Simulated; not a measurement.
# How long does B2GP-PLYP take for CH5O3Ta?

CH5O3Ta has 10 atoms, and is taken here as neutral and with spin multiplicity 3, which need not be its ground state. A run at the B2GP-PLYP/x2c-TZVPPall level (291 basis functions) needed 4.7 min, on 4 threads of an Arm Neoverse V1. Every run below took under five minutes.

Neighbour distances: Ta–O 1.72 to 1.91 Å, Ta–C 2.16 Å, O–H 0.96 Å, C–H 1.10 Å. Single point, computed with an electronic-structure code. Settings: def2-TZVPD (245 functions); unrestricted; core potential. PBE0 took 25 s on 2 threads of an Arm Neoverse V2. Result: energy −323.61782 hartree.

Another geometry was used too. Neighbour distances: Ta–O 1.72 to 1.91 Å, Ta–C 2.16 Å, O–H 0.96 Å, C–H 1.09 Å. Single point, computed with an electronic-structure code. Settings: x2c-TZVPPall (291 functions); unrestricted. B2GP-PLYP (27 frozen orbitals) took 4.7 min on 4 threads of an Arm Neoverse V1. Result: energy −15872.27981 hartree.

The B2GP-PLYP/x2c-TZVPPall run was launched with `dft run in.yaml --threads 4 --pin off --events-out ev --progress --plain --max-ram 10444MiB`.

Each time is the wall time of a single run on a host shared with other jobs, which makes it rough. The times of the program are those of a development build of December 2026. Unless noted, its times include a search for a lower state from other starts. Results belong to these settings; their convergence is not shown here.
